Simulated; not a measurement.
# How long does HSE06 take for RbHgI3?

The system is a crystal of composition RbHgI3. A run at the HSE06 level (5 atoms, 2×2×2 k mesh) finished in 37 s, on 4 threads of an Arm Neoverse V2. Every run below took under a minute.

Cell: 5 atoms, space group Pm-3m, edges of 5.993 Å, angles of 90°, 43.06 Å³ per atom. Single points with forces and stress, computed with an electronic-structure code. Settings: plane waves to 420 eV with PAW; no spin polarisation. Each run used 4 threads of an Arm Neoverse V2.

| Method | k mesh | Gap (eV) | Pressure (GPa) | Wall time | Notes |
| --- | --- | --- | --- | --- | --- |
| PBE | 4×4×4 | none | 0.6 | 2.3 s | also fields on a grid |
| HSE06 | 2×2×2 | none | 0.0 | 37 s |  |

No ratio is drawn from the two times, since the runs differ in settings.

Starting cell: 5 atoms, space group Pm-3m, edges of 5.908 Å, angles of 90°, 41.25 Å³ per atom. Relaxation of cell and atoms, run with an electronic-structure code. Settings: plane waves to 500 eV with PAW; a 4×4×4 k mesh; no spin polarisation. r²SCAN+rVV10 took 30 s on 2 threads of an AMD EPYC 7R13 (Zen 3). Result: relaxed volume 41.81 Å³/atom, no gap.

The HSE06 run was launched with `dft run input.yaml --threads 4 --pin off --max-ram 4608MiB --backend cpu --events-out ev --progress --plain --runs-dir out`.

Each time is the wall time of a single run on a host shared with other jobs, which makes it rough. The times of the program are those of a development build of December 2026. The 2×2×2 mesh is coarse, and a denser one would cost more. Results belong to these settings; their convergence is not shown here.
